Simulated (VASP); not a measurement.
# What PBE and r²SCAN cost for TiCoN3

The system is a crystal of composition TiCoN3. A run at the r²SCAN level (10 atoms, 6×6×6 k mesh) finished in 20 min in VASP, with 1 MPI rank on an AMD EPYC (Zen 5).

Cell: 10 atoms, space group R-3, edges of 5.126, 5.126 and 5.567 Å, angles of 62.6°, 117.4° and 120°, 10.73 Å³ per atom. Single point with forces, stress and fields on a grid, computed with VASP 6.6.1. Settings: plane waves to 660 eV with PAW (Co, N, Ti_sv); a 6×6×6 k mesh; no spin polarisation. r²SCAN took 20 min with 1 MPI rank on an AMD EPYC (Zen 5). Result: no gap, pressure 4.1 GPa, largest force 5.951 eV/Å.

The forces show that the atoms are well away from equilibrium. The time of r²SCAN includes a first step with PBE, which took 7.3 min.

Another cell: 10 atoms, space group R-3, edges of 5.058, 5.058 and 5.465 Å, angles of 117.6°, 117.6° and 60°, 10.23 Å³ per atom. Single point with forces, stress and fields on a grid, run with VASP 6.6.1. Settings: plane waves to 600 eV with PAW (Co, N, Ti_sv); a 6×6×6 k mesh; no spin polarisation. PBE took 5.3 min with 1 MPI rank on an AMD EPYC (Zen 5). Result: no gap, pressure −10.8 GPa, largest force 2.028 eV/Å.

The forces show that the atoms are well away from equilibrium.

Each step of the r²SCAN run was launched with `mpirun -np 1 vasp_std > vasp.out`.

Times are wall-clock times, each measured once on a shared host, where other jobs can slow it. The results hold for the settings shown, and need not be converged.
